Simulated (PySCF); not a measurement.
# The cost of calculations on ZnAl2H8

ZnAl2H8 has 11 atoms, and is taken here as neutral and with spin multiplicity 1. An NMR calculation at the PBE0/pcSseg-1 level (133 basis functions) took 19 s in PySCF, on 1 thread of an Intel Xeon Platinum 8259CL (Cascade Lake).

Neighbour distances: Zn–Al 2.75 Å, Zn–H 1.56 to 1.75 Å, Al–H 1.58 to 1.81 Å. NMR calculations with field gradients, computed with PySCF 2.14.0 (with in-house routines). Settings: density fitting. Each one ran with 1 thread of an Intel Xeon Platinum 8259CL (Cascade Lake).

| Method | Basis | Mean H shielding (ppm) | HOMO–LUMO gap (eV) | Wall time | Notes |
| --- | --- | --- | --- | --- | --- |
| CAM-B3LYP | def2-SVP (107 functions) | 27.82 | 10.11 | 17 s | continuum solvent, cyclohexane |
| PBE0 | pcSseg-1 (133 functions) | 27.50 | 7.71 | 19 s |  |

No ratio is drawn from the two times, since the runs differ in settings.

Times are wall-clock times, each measured once on a shared host, where other jobs can slow it. Results belong to these settings; their convergence is not shown here.
